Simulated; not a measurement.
# What PBEsol and HSE06 cost for Ti17Sn7O48

The system is a periodic cell of composition Ti17Sn7O48. A run at the HSE06 level (72 atoms, 1×1×1 k mesh) took 5.8 min, on 7 threads of an Arm Neoverse V2. Every run below took under ten minutes.

Cell: 72 atoms, space group P1, edges of 9.302, 9.308 and 9.074 Å, angles of 90°, 10.91 Å³ per atom. Single point with forces, populations and analysis of states, run with an electronic-structure code. Settings: plane waves to 420 eV with PAW; a 1×1×1 k mesh; no spin polarisation. HSE06 took 5.8 min on 7 threads of an Arm Neoverse V2. Result: gap 3.72 eV, largest force 0.287 eV/Å.

Starting cell: 72 atoms, space group P1, edges of 9.293, 9.293 and 9.071 Å, angles of 90°, 10.88 Å³ per atom. Relaxation of the atoms and part of the cell, computed with an electronic-structure code. Further output: populations. Settings: plane waves to 420 eV with PAW; a 1×1×1 shifted k mesh; no spin polarisation; symmetry off. PBEsol took 1.9 min on 7 threads of an Arm Neoverse V2. Result: relaxed volume 10.91 Å³/atom, gap 2.35 eV.

Each time is the wall time of a single run on a shared host, where other jobs can slow it. The times of the program are those of a development build of December 2026. Gaps are read on the k mesh, which can miss the band edges. Results belong to these settings; their convergence is not shown here.
